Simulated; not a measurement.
# What PBE and HSE06 cost for Si26C26S

The system is a supercell of composition Si26C26S with a charge of +2 per cell. A run at the HSE06 level (53 atoms, 1×1×1 shifted k mesh) needed 14 s, on one NVIDIA H100 GPU and 2 threads of an AMD EPYC 7R13 (Zen 3), building on an earlier run.

Cell: 53 atoms, edges of 9.291 Å, angles of 60°, 10.70 Å³ per atom. Single points with forces, run with an electronic-structure code. Settings: no spin polarisation. Hardware for each run: one NVIDIA H100 GPU and 2 threads of an AMD EPYC 7R13 (Zen 3).
- PBE (plane waves to 420 eV with PAW (an earlier set); 2×2×2 shifted mesh; started from an earlier run; also populations and analysis of states): 6.4 s; gap 0.44 eV, largest force 0.033 eV/Å
- r²SCAN (plane waves to 500 eV with PAW (an earlier set); 2×2×2 shifted mesh): 15 s; gap 0.50 eV, largest force 0.357 eV/Å
- HSE06 (plane waves to 420 eV with PAW (an earlier set); 1×1×1 shifted mesh; started from an earlier run; also populations and analysis of states): 14 s; largest force 0.868 eV/Å

No ratio to PBE is drawn for r²SCAN or HSE06, since the runs differ in settings. At one k point in this cell, the results of HSE06 may be off.

Times are wall-clock times, each measured once on a host shared with other jobs, which makes it rough. Other jobs may have used the GPU too. The times of the program are those of a development build of December 2026. Gaps lie between the cell's highest filled and lowest empty level on the k mesh. The 1×1×1 mesh is coarse, and a denser one would cost more. The results hold for the settings shown, and need not be converged.
